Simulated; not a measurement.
# CH2BFGa: results and run times by method

CH2BFGa (SMILES C=[B][Ga+][F]) has 6 atoms, and is taken here with a charge of +1 and with spin multiplicity 1. A run at the r²SCAN-D4/def2-SVP level (84 basis functions) needed 3.6 s, on 1 thread of an Intel Xeon at 2.5 GHz (Skylake/Cascade Lake). Every run below took under ten seconds.

Neighbour distances: Ga–F 1.72 Å, Ga–B 2.03 Å, B–C 1.36 Å, C–H 1.09 Å. Single points, run with an electronic-structure code. Each one ran with 1 thread of an Intel Xeon at 2.5 GHz (Skylake/Cascade Lake).

| Method | Basis | Energy (hartree) | HOMO–LUMO gap (eV) | Wall time | Notes |
| --- | --- | --- | --- | --- | --- |
| r²SCAN-D4 | def2-SVP (84 functions) | −2088.04868 | 2.26 | 3.6 s | no search from other starts |
| HF | STO-3G (35 functions) | −2061.58332 | – | 0.67 s |  |

No cost ratio is given, since the runs differ in settings.

The r²SCAN-D4/def2-SVP run was launched with `dft run input.yaml --threads 1 --pin off --max-ram 2610MiB --events-out events.jsonl --progress --plain --runs-dir runs`.

Each time is the wall time of a single run on a shared host, where other jobs can slow it. The program was a development build of December 2026, and later builds may differ in speed. Unless noted, its times include a search for a lower state from other starts. The results hold for the settings shown, and need not be converged.
